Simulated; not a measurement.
# What HF and r²SCAN cost for CH7BGaN

CH7BGaN (SMILES C[BH2-][NH2+][Ga]) has 11 atoms, and is taken here as neutral and with spin multiplicity 1. A run at the r²SCAN-D4/def2-SVP level (109 basis functions) took 1.1 s, on 2 threads of an Intel Xeon 6975P-C (Granite Rapids). Every run below took under ten seconds.

Neighbour distances include: Ga–N 2.11 Å, B–N 1.63 Å, B–C 1.62 Å, N–H 1.02 Å. Single points, computed with an electronic-structure code. Hardware for each run: 2 threads of an Intel Xeon 6975P-C (Granite Rapids).
- r²SCAN-D4 (def2-SVP, 109 functions; no search from other starts): 1.1 s; energy −2046.38164 hartree, HOMO–LUMO gap 3.94 eV
- HF (STO-3G, 40 functions): 0.48 s; energy −2020.45511 hartree

No cost ratio is given, since the runs differ in settings.

The r²SCAN-D4/def2-SVP run was launched with `dft run input.yaml --threads 2 --pin off --max-ram 4350MiB --events-out events.jsonl --progress --plain --runs-dir runs`.

Each time is the wall time of a single run on a host shared with other jobs, which makes it rough. The program was a development build of December 2026, and later builds may differ in speed. Unless noted, its times include a search for a lower state from other starts. Results belong to these settings; their convergence is not shown here.
